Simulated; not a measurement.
# Timings for WClF5: PBE0, CCSD(T) and more

WClF5 has 7 atoms, and is taken here as neutral and with spin multiplicity 3, which need not be its ground state. A run at the CCSD(T)/def2-SVP level (120 basis functions) needed 2.1 min, on 2 threads of an Intel Xeon 6975P-C (Granite Rapids). Every run below took under five minutes.

Neighbour distances: W–Cl 2.62 Å, W–F 1.84 to 1.95 Å. Single points, computed with an electronic-structure code. Settings: unrestricted; core potential. Each one ran with 2 threads of an Intel Xeon 6975P-C (Granite Rapids).
- MP2 (def2-TZVPP, 253 functions; 10 frozen orbitals): 71 s; energy −1025.36727 hartree, correlation energy −1.87221 hartree
- CCSD(T) (def2-SVP, 120 functions; 10 frozen orbitals): 2.1 min; energy −1024.07380 hartree, correlation energy −1.40875 hartree

No cost ratio is given, since the runs differ in settings.

Another geometry was used too. Neighbour distances: W–Cl 2.27 Å, W–F 1.84 to 1.85 Å. Single point, run with an electronic-structure code. Settings: def2-SVPD (177 functions); unrestricted; core potential. PBE0 took 29 s on 2 threads of an Intel Xeon 6975P-C (Granite Rapids). Result: energy −1025.49356 hartree.

The CCSD(T)/def2-SVP run was launched with `dft run input.yaml --threads 2 --pin off --max-ram 5220MiB --events-out events.jsonl --progress --plain --runs-dir runs`.

Each time is the wall time of a single run on a host shared with other jobs, which makes it rough. The times of the program are those of a development build of December 2026. Unless noted, its times include a search for a lower state from other starts. Results belong to these settings; their convergence is not shown here.
